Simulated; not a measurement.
# TiZnCl4: results and run times by method

The system is a crystal of composition TiZnCl4. A run at the r²SCAN level (6 atoms, 12×12×4 k mesh) finished in 2.2 min, on 1 thread of an Intel Xeon 6975P-C (Granite Rapids). Every run below took under five minutes.

Starting cell: 6 atoms, space group P-3m1, edges of 3.573, 3.573 and 13.787 Å, angles of 90°, 90° and 120°, 25.40 Å³ per atom. Relaxation of cell and atoms, run with an electronic-structure code. Settings: plane waves to 420 eV with PAW; a 12×12×4 k mesh; no spin polarisation. PBE took 98 s on 1 thread of an Intel Xeon 6975P-C (Granite Rapids). Result: relaxed volume 24.46 Å³/atom, no gap.

The cell is the same as at the start above. Single point with forces, stress and populations, run with an electronic-structure code. Settings: plane waves to 500 eV with PAW; a 12×12×4 k mesh; spin-polarised. r²SCAN took 2.2 min on 1 thread of an Intel Xeon 6975P-C (Granite Rapids). Result: gap 0.10 eV, pressure −0.4 GPa, largest force 0.179 eV/Å, net moment 2.00 μB.

The r²SCAN run was launched with `dft run input.yaml --threads 1 --pin off --max-ram 2560MiB --backend cpu --events-out ev --progress --plain --runs-dir out`.

Times are wall-clock times, each measured once on a host shared with other jobs, which makes it rough. The times of the program are those of a development build of December 2026. With spin, its times can include a search for a lower state. Gaps are read on the k mesh, which can miss the band edges. Some runs may not have reached the lowest state. Results belong to these settings; their convergence is not shown here.
